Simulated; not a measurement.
The cost of calculations on C2H3LiMg

C2H3LiMg has 7 atoms, and is taken here as neutral and with spin multiplicity 1. A run at the r²SCAN-D4/def2-SVP level (70 basis functions) needed 5.1 s, on 1 thread of an AMD EPYC (Zen 3). Every run below took under ten seconds.

Neighbour distances include: Mg–C 2.08 Å, Li–Mg 2.69 Å, C–C 1.21 Å, Li–C 2.18 to 2.39 Å. Single points, computed with an electronic-structure code. Each one ran with 1 thread of an AMD EPYC (Zen 3).

Method     Basis                    Energy (hartree)  Wall time  Notes
r²SCAN-D4  def2-SVP (70 functions)  −285.28520        5.1 s      no search from other starts
HF         STO-3G (27 functions)    −280.94065        0.63 s

No cost ratio is given, since the runs differ in settings.

The r²SCAN-D4/def2-SVP run was launched with:
    dft run input.yaml --threads 1 --pin off --max-ram 2610MiB --events-out events.jsonl --progress --plain --runs-dir runs

Times are wall-clock times, each measured once on a shared host, where other jobs can slow it. The program was a development build of December 2026, and later builds may differ in speed. Unless noted, its times include a search for a lower state from other starts. Results belong to these settings; their convergence is not shown here.
